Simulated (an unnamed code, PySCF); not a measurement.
# How long does CCSD(T) take for C4H8N2SSi?

C4H8N2SSi (SMILES CSc1cncn1[SiH3]) has 16 atoms, and is taken here as neutral and with spin multiplicity 1. A run at the CCSD(T)/def2-SVP level (160 basis functions) needed 58 s in the unnamed code, on 4 threads of an Arm Neoverse V1.

Neighbour distances include: C–S 1.75 to 1.80 Å, Si–N 1.78 Å, C–N 1.30 to 1.38 Å, C–C 1.38 Å. NMR calculations, run with PySCF 2.14.0 (with in-house routines). Settings: pcSseg-1 (190 functions); density fitting. Hardware for each run: 1 thread of an Arm Neoverse N1.

| Method | Mean C shielding (ppm) | Mean H shielding (ppm) | HOMO–LUMO gap (eV) | Notes |
| --- | --- | --- | --- | --- |
| KT3 | 84.0 | 26.88 | 3.84 |  |
| PBE0 | 77.5 | 26.75 | 5.74 | also field gradients |

Neighbour distances include: C–S 1.75 to 1.80 Å, Si–N 1.78 Å, C–N 1.30 to 1.38 Å, C–C 1.38 Å. Single points, run with the unnamed code. Each one ran with 4 threads of an Arm Neoverse V1.

| Method | Basis | Energy (hartree) | Correlation energy (hartree) | Wall time | Notes |
| --- | --- | --- | --- | --- | --- |
| MP2 | def2-TZVPP (382 functions) | −952.96568 | −1.35271 | 17 s | 16 frozen orbitals |
| CCSD(T) | def2-SVP (160 functions) | −952.27138 | −1.19935 | 58 s | 16 frozen orbitals |

No cost ratio is given, since the runs differ in settings.

Another geometry was used too. Neighbour distances include: C–S 1.75 to 1.82 Å, Si–N 1.75 Å, C–N 1.30 to 1.38 Å, C–C 1.37 Å. Single point, computed with the unnamed code. Settings: def2-SVP (160 functions); no search from other starts. r²SCAN-D4 took 3.3 s on 4 threads of an Arm Neoverse V1. Result: energy −953.81358 hartree.

The CCSD(T)/def2-SVP run was launched with `dft run input.yaml --threads 4 --pin off --max-ram 7830MiB --events-out events.jsonl --progress --plain --runs-dir runs`.

Times are wall-clock times, each measured once on a shared host, where other jobs can slow it. The unnamed code was a development build of December 2026, and later builds may differ in speed. Unless noted, its times include a search for a lower state from other starts. Results belong to these settings; their convergence is not shown here.
